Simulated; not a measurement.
# What LDA and CCSD(T) cost for CH7NSiTe

CH7NSiTe (SMILES N[SiH2]C[TeH]) has 11 atoms, and is taken here as neutral and with spin multiplicity 1. A run at the CCSD(T)/def2-TZVPP level (252 basis functions) took 3.4 min, on 4 threads of an Arm Neoverse V2.

Neighbour distances include: C–Te 2.15 Å, Si–N 1.72 Å, Si–C 1.87 Å, Te–H 1.66 Å. Single points, run with an electronic-structure code. Settings: core potential. Each one ran with 4 threads of an Arm Neoverse V2.

| Method | Basis | Energy (hartree) | Correlation energy (hartree) | HOMO–LUMO gap (eV) | Dipole (D) | Wall time | Notes |
| --- | --- | --- | --- | --- | --- | --- | --- |
| LDA | def2-TZVPP (252 functions) | −652.25345 | – | 3.58 | – | 1.4 s |  |
| revPBE-D4 | def2-TZVPP (252 functions) | −654.63872 | – | 3.63 | – | 2.2 s |  |
| B97M-V | def2-TZVPP (252 functions) | −654.56945 | – | 4.02 | – | 10 s |  |
| r²SCAN-D4 | def2-TZVPP (252 functions) | −654.68466 | – | 4.06 | 2.45 | 5.5 s | also forces |
| HSE06-D4 | def2-TZVPP (252 functions) | −654.42713 | – | 4.69 | – | 3.5 s |  |
| LC-ωPBE | def2-TZVPP (252 functions) | −654.55016 | – | 10.12 | – | 2.7 s |  |
| PBE0-D4 | def2-TZVPP (252 functions) | −654.44174 | – | 5.46 | – | 3.0 s |  |
| PBE-QIDH | def2-TZVPP (252 functions) | −654.17600 | – | – | – | 6.0 s | 11 frozen orbitals |
| MP2 | def2-QZVPP (476 functions) | −653.60601 | −1.18584 | – | – | 20 s | 11 frozen orbitals |
| RPA@PBE | def2-TZVPP (252 functions) | −653.84876 | −1.49554 | – | – | 6.0 s | 11 frozen orbitals |
| CCSD(T) | def2-TZVPP (252 functions) | −653.44141 | −1.03741 | – | – | 3.4 min | 11 frozen orbitals |

With matching settings and hardware, PBE-QIDH/def2-TZVPP took about 4.5 times as long as LDA/def2-TZVPP, RPA@PBE/def2-TZVPP about 4.5 times and CCSD(T)/def2-TZVPP about 150 times. No ratio to LDA/def2-TZVPP is drawn for r²SCAN-D4/def2-TZVPP or MP2/def2-QZVPP, since the runs differ in settings.

The CCSD(T)/def2-TZVPP run was launched with `dft run in.yaml --threads 4 --pin off --events-out ev --progress --plain --max-ram 10444MiB`.

Each time is the wall time of a single run on a shared host, where other jobs can slow it. The times of the program are those of a development build of December 2026. Unless noted, its times include a search for a lower state from other starts. Results belong to these settings; their convergence is not shown here.
